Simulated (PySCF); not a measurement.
# How long does PBE0 take for C6H12S?

C6H12S (SMILES C=C(CCC)SC) has 19 atoms, and is taken here as neutral and with spin multiplicity 1. An NMR calculation at the PBE0/pcSseg-1 level (186 basis functions) finished in 25 s in PySCF, on 1 thread of an Arm Neoverse V2.

Neighbour distances: C–S 1.77 to 1.81 Å, C–C 1.32 to 1.53 Å, C–H 1.07 to 1.09 Å. NMR calculations with field gradients, computed with PySCF 2.14.0 (with in-house routines). Settings: pcSseg-1 (186 functions); density fitting. Hardware for each run: 1 thread of an Arm Neoverse V2.

| Method | Mean C shielding (ppm) | Mean H shielding (ppm) | HOMO–LUMO gap (eV) | Wall time | Notes |
| --- | --- | --- | --- | --- | --- |
| OLYP | 121.7 | 29.48 | 4.60 | 42 s | also a triplet excitation and fields on a grid |
| PBE0 | 123.7 | 29.47 | 6.61 | 25 s |  |

No ratio is drawn from the two times, since the runs differ in settings.

Each time is the wall time of a single run on a host shared with other jobs, which makes it rough. The results hold for the settings shown, and need not be converged.
